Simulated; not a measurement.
# What PBE and CCSD(T) cost for C2H4BrNSi

C2H4BrNSi (SMILES BrC[SiH]1C=N1) has 9 atoms, and is taken here as neutral and with spin multiplicity 1. A run at the CCSD(T)/def2-TZVPP level (239 basis functions) finished in 1.9 min, on 4 threads of an Intel Xeon Platinum 8259CL (Cascade Lake). Every run below took under five minutes.

Neighbour distances include: C–Br 1.95 Å, Si–N 1.79 Å, Si–C 1.77 to 1.86 Å, C–N 1.28 Å. Single points, run with an electronic-structure code. Each run used 4 threads of an Intel Xeon Platinum 8259CL (Cascade Lake).

| Method | Basis | Energy (hartree) | Correlation energy (hartree) | HOMO–LUMO gap (eV) | Dipole (D) | Wall time | Notes |
| --- | --- | --- | --- | --- | --- | --- | --- |
| PBE-D4 | def2-TZVPP (239 functions) | −2996.33458 | – | 3.40 | 0.59 | 2.5 s | also forces |
| r²SCAN-D4 | def2-TZVPP (239 functions) | −2996.91161 | – | 3.84 | 0.56 | 4.0 s | also forces |
| PBE0-D4 | def2-TZVPP (239 functions) | −2996.45622 | – | 5.76 | – | 3.3 s |  |
| ωB97M-V | def2-TZVPP (239 functions) | −2996.81404 | – | 10.07 | 0.70 | 11 s | also forces |
| ωB97X-V | def2-TZVPP (239 functions) | −2996.70586 | – | 10.35 | – | 7.5 s |  |
| B2PLYP | def2-TZVPP (239 functions) | −2996.41223 | – | – | – | 6.0 s | 17 frozen orbitals |
| MP2 | def2-QZVPP (450 functions) | −2995.20581 | −1.27203 | – | – | 23 s | 17 frozen orbitals |
| CCSD(T) | def2-TZVPP (239 functions) | −2994.85370 | −0.98442 | – | – | 1.9 min | 17 frozen orbitals |

On like hardware and at like settings, r²SCAN-D4/def2-TZVPP took about 1.6 times as long as PBE-D4/def2-TZVPP, and ωB97M-V/def2-TZVPP about 4.2 times. No ratio to PBE-D4/def2-TZVPP is drawn for the other higher levels, since the runs differ in settings.

The CCSD(T)/def2-TZVPP run was launched with `dft run in.yaml --threads 4 --pin off --events-out ev --progress --plain --max-ram 10444MiB`.

Each time is the wall time of a single run on a shared host, where other jobs can slow it. The times of the program are those of a development build of December 2026. Unless noted, its times include a search for a lower state from other starts. Results belong to these settings; their convergence is not shown here.
